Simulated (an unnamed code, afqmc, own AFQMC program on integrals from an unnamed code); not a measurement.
# Timings for Si2NH5: PBE, CCSD(T) and more

Si2NH5 has 8 atoms, and is taken here as neutral and with spin multiplicity 3, which need not be its ground state. A run at the CCSD(T)/def2-QZVPP level (347 basis functions) finished in 18 s in the unnamed code, on one NVIDIA H100 GPU and 1 thread of an AMD EPYC 7R13 (Zen 3).

Neighbour distances: Si–N 1.75 Å, Si–H 1.50 Å, N–H 1.02 Å. Single points, run with the unnamed code. Settings: unrestricted.

| Method | Basis | Energy (hartree) | Correlation energy (hartree) | Wall time | Hardware | Notes |
| --- | --- | --- | --- | --- | --- | --- |
| PBE | def2-TZVP (135 functions) | −636.34921 | – | 3.5 s | 1 thread, AMD EPYC 7R13 (Zen 3) |  |
| r²SCAN | def2-TZVP (135 functions) | −636.64112 | – | 8.0 s | 1 thread, AMD EPYC 7R13 (Zen 3) |  |
| B3LYP | def2-TZVP (135 functions) | −636.77025 | – | 4.5 s | 1 thread, AMD EPYC 7R13 (Zen 3) |  |
| PBE0 | def2-TZVP (135 functions) | −636.41157 | – | 4.3 s | 1 thread, AMD EPYC 7R13 (Zen 3) |  |
| ωB97M-V | def2-TZVP (135 functions) | −636.64205 | – | 16 s | 1 thread, AMD EPYC 7R13 (Zen 3) |  |
| B2PLYP | def2-TZVP (135 functions) | −636.42880 | – | 6.5 s | 1 thread, AMD EPYC 7R13 (Zen 3) | 11 frozen orbitals |
| CCSD(T) | def2-TZVPP (185 functions) | −635.71771 | −0.48011 | 9.0 s | 1 × NVIDIA H100 + 1 thread, AMD EPYC 7R13 (Zen 3) | 11 frozen orbitals |
| CCSD(T) | def2-QZVPP (347 functions) | −635.76655 | −0.50765 | 18 s | 1 × NVIDIA H100 + 1 thread, AMD EPYC 7R13 (Zen 3) | 11 frozen orbitals |

No ratio to PBE/def2-TZVP is drawn for the higher levels, because of different hardware or settings or searches for a lower state.

The geometry is the same as above. Single point, computed with afqmc (an in-house AFQMC program). Settings: def2-TZVP (135 functions); unrestricted; 18 correlated electrons; integrals made beforehand. AFQMC/CISD (phaseless, with the CISD trial state; statistical error 0.20 millihartree) result: energy −635.70204 hartree.

The CCSD(T)/def2-QZVPP run was launched with `dft run in.yaml --threads 1 --pin off --events-out ev --progress --plain --max-ram 24576MiB --backend cuda --devices 0, --max-vram 18GiB`.

Each time is the wall time of a single run on a shared host, where other jobs can slow it. Other jobs may have used the GPU too. The unnamed code was a development build of December 2026, and later builds may differ in speed. Unless noted, its times include a search for a lower state from other starts. Results belong to these settings; their convergence is not shown here.
